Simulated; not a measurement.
Timings for NaSi8O16: PBE, HSE06 and more

The system is a supercell of composition NaSi8O16 with a charge of −1 per cell. A run at the HSE06 level (25 atoms, 1×1×1 shifted k mesh) needed 20 s, on one NVIDIA H100 GPU and 2 threads of an AMD EPYC 7R13 (Zen 3), building on an earlier run.

Cell: 25 atoms, edges of 8.726, 8.726 and 7.186 Å, angles of 65.7°, 65.7° and 48.6°, 14.65 Å³ per atom. Single points with forces, run with an electronic-structure code. Settings: a 1×1×1 shifted k mesh; no spin polarisation. Each one ran with one NVIDIA H100 GPU and 2 threads of an AMD EPYC 7R13 (Zen 3).

Method  Basis                         Gap (eV)  Largest force (eV/Å)  Wall time  Notes
PBE     PAW (an earlier set), 550 eV  2.17      0.030                 5.7 s
r²SCAN  PAW (an earlier set), 500 eV  2.25      0.355                 7.5 s
HSE06   PAW (an earlier set), 420 eV  2.64      0.410                 20 s       started from an earlier run; also populations and analysis of states

No ratio to PBE is drawn for r²SCAN or HSE06, since the runs differ in settings. At one k point in this cell, the results of HSE06 may be off.

Times are wall-clock times, each measured once on a host shared with other jobs, which makes it rough. Other jobs may have used the GPU too. The program was a development build of December 2026, and later builds may differ in speed. Gaps lie between the cell's highest filled and lowest empty level on the k mesh. The 1×1×1 mesh is coarse, and a denser one would cost more. The results hold for the settings shown, and need not be converged.
